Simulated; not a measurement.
# Timings for BSi3H9O: r²SCAN, CCSD(T) and more

BSi3H9O (SMILES B[SiH2][SiH](O)[SiH3]) has 14 atoms, and is taken here as neutral and with spin multiplicity 1. A run at the CCSD(T)/def2-SVP level (127 basis functions) finished in 6.3 s, on 2 threads of an Intel Xeon 6975P-C (Granite Rapids). Every run below took under ten seconds.

Neighbour distances include: Si–Si 2.35 to 2.39 Å, Si–O 1.69 Å, B–Si 2.00 Å, Si–H 1.49 to 1.50 Å. Single points, computed with an electronic-structure code. Each run used 2 threads of an Intel Xeon 6975P-C (Granite Rapids).

| Method | Basis | Energy (hartree) | Correlation energy (hartree) | Wall time | Notes |
| --- | --- | --- | --- | --- | --- |
| MP2 | def2-TZVPP (314 functions) | −972.37738 | −0.71668 | 6.6 s | 17 frozen orbitals |
| CCSD(T) | def2-SVP (127 functions) | −971.89162 | −0.66708 | 6.3 s | 17 frozen orbitals |

No ratio is drawn from the two times, since the runs differ in settings.

Another geometry was used too. Neighbour distances include: Si–Si 2.32 to 2.35 Å, Si–O 1.64 Å, B–Si 1.93 Å, Si–H 1.46 to 1.48 Å. Single point, run with an electronic-structure code. Settings: def2-SVP (127 functions); no search from other starts. r²SCAN-D4 took 1.3 s on 2 threads of an Intel Xeon 6975P-C (Granite Rapids). Result: energy −973.44974 hartree, HOMO–LUMO gap 3.33 eV.

The CCSD(T)/def2-SVP run was launched with `dft run input.yaml --threads 2 --pin off --max-ram 5220MiB --events-out events.jsonl --progress --plain --runs-dir runs`.

Times are wall-clock times, each measured once on a shared host, where other jobs can slow it. The times of the program are those of a development build of December 2026. Unless noted, its times include a search for a lower state from other starts. Results belong to these settings; their convergence is not shown here.
